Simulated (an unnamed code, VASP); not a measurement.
# TiSi at 3 levels of theory: results, times and hardware

The system is a crystal of composition TiSi. A run at the PBE0 level (2 atoms, 6×6×6 k mesh) finished in 7.9 s in the unnamed code, on 4 threads of an Intel Xeon 6975P-C (Granite Rapids).

Starting cell: 2 atoms, space group Fm-3m, edges of 3.612 Å, angles of 60°, 16.66 Å³ per atom. Relaxations of cell and atoms, run with VASP 6.6.1. Settings: a 13×13×13 k mesh; no spin polarisation.

| Method | Basis | Relaxed volume (Å³/atom) | Gap (eV) | Hardware |
| --- | --- | --- | --- | --- |
| PBEsol | PAW (Si, Ti_sv), 500 eV | 16.00 | none | 1 MPI rank, AMD EPYC 9R45 (Zen 5) |
| r²SCAN | PAW (Si, Ti_sv), 550 eV | 16.50 | none | 1 MPI rank, Intel Xeon Platinum 8488C (Sapphire Rapids) |

r²SCAN includes a first relaxation with PBE.

Another cell: 2 atoms, space group Fm-3m, edges of 3.691 Å, angles of 60°, 17.78 Å³ per atom. Single points with forces and stress, computed with the unnamed code. Settings: plane waves to 420 eV with PAW; a 6×6×6 k mesh; no spin polarisation.

| Method | Gap (eV) | Pressure (GPa) | Wall time | Hardware |
| --- | --- | --- | --- | --- |
| PBEsol | none | −10.8 | 1.5 s | 1 thread, Arm Neoverse N1 |
| PBE0 | none | −10.1 | 7.9 s | 4 threads, Intel Xeon 6975P-C (Granite Rapids) |

No cost ratio is given, since the runs differ in hardware.

The PBE0 run was launched with `dft run input.yaml --threads 4 --pin off --max-ram 12288MiB --backend cpu --events-out ev --progress --plain --runs-dir out`.

Times are wall-clock times, each measured once on a shared host, where other jobs can slow it. The unnamed code was a development build of December 2026, and later builds may differ in speed. Results belong to these settings; their convergence is not shown here.
